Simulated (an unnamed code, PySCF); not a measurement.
The cost of calculations on CH2BN3

CH2BN3 has 7 atoms, and is taken here as neutral and with spin multiplicity 1. A run at the CCSD(T)/def2-TZVPP level (183 basis functions) finished in 49 s in the unnamed code, on 2 threads of an Arm Neoverse V2.

Neighbour distances include: N–N 1.71 Å, C–N 1.39 Å, B–N 1.37 to 1.45 Å, B–C 1.98 Å. Single points, computed with the unnamed code. Each one ran with 2 threads of an Arm Neoverse V2.

Method     Basis                       Energy (hartree)  Correlation energy (hartree)  HOMO–LUMO gap (eV)  Dipole (D)  Wall time  Notes
BLYP-D4    def2-TZVPP (183 functions)  −228.36425        –                             3.16                –           1.8 s
revPBE-D4  def2-TZVPP (183 functions)  −228.37082        –                             3.22                –           1.6 s
B97M-V     def2-TZVPP (183 functions)  −228.40458        –                             4.11                –           6.5 s
r²SCAN-D4  def2-TZVPP (183 functions)  −228.28418        –                             3.75                4.78        3.8 s      also forces
HSE06-D4   def2-TZVPP (183 functions)  −228.13236        –                             5.05                –           2.3 s
LC-ωPBE    def2-TZVPP (183 functions)  −228.23861        –                             11.07               –           2.4 s
PBE0-D4    def2-TZVPP (183 functions)  −228.14396        –                             5.84                –           2.6 s
B2PLYP     def2-TZVPP (183 functions)  −228.23283        –                             –                   –           4.8 s      5 frozen orbitals
MP2        def2-QZVPP (345 functions)  −227.95592        −0.88593                      –                   –           14 s       5 frozen orbitals
RPA@PBE    def2-TZVPP (183 functions)  −228.30385        −1.29988                      –                   –           3.9 s      5 frozen orbitals
CCSD(T)    def2-TZVPP (183 functions)  −227.94650        −0.88652                      –                   –           49 s       5 frozen orbitals

At the same numerical settings on the same kind of machine, B2PLYP/def2-TZVPP took about 2.7 times as long as BLYP-D4/def2-TZVPP, RPA@PBE/def2-TZVPP about 2.2 times and CCSD(T)/def2-TZVPP about 27 times. No ratio to BLYP-D4/def2-TZVPP is drawn for r²SCAN-D4/def2-TZVPP or MP2/def2-QZVPP, since the runs differ in settings.

Neighbour distances include: N–N 1.71 Å, C–N 1.39 Å, B–N 1.37 to 1.45 Å, B–C 1.98 Å. Single points with forces, computed with PySCF 2.14.0. Each run used 1 thread of an Arm Neoverse V2.

Method  Basis                        Energy (hartree)  Correlation energy (hartree)  HOMO–LUMO gap (eV)  Dipole (D)  Notes
BLYP    6-31G** (80 functions)       −228.25317        –                             3.15                4.74
TPSS    aug-cc-pVDZ (133 functions)  −228.40002        –                             3.48                4.72
TPSSh   aug-cc-pVDZ (133 functions)  −228.36978        –                             4.51                4.73
MP2     6-31G** (80 functions)       −227.65300        −0.67738                      –                   –           5 frozen orbitals

The CCSD(T)/def2-TZVPP run was launched with:
    dft run in.yaml --threads 2 --pin off --events-out ev --progress --plain --max-ram 4352MiB

Each time is the wall time of a single run on a host shared with other jobs, which makes it rough. The times of the unnamed code are those of a development build of December 2026. Unless noted, its times include a search for a lower state from other starts. The results hold for the settings shown, and need not be converged.
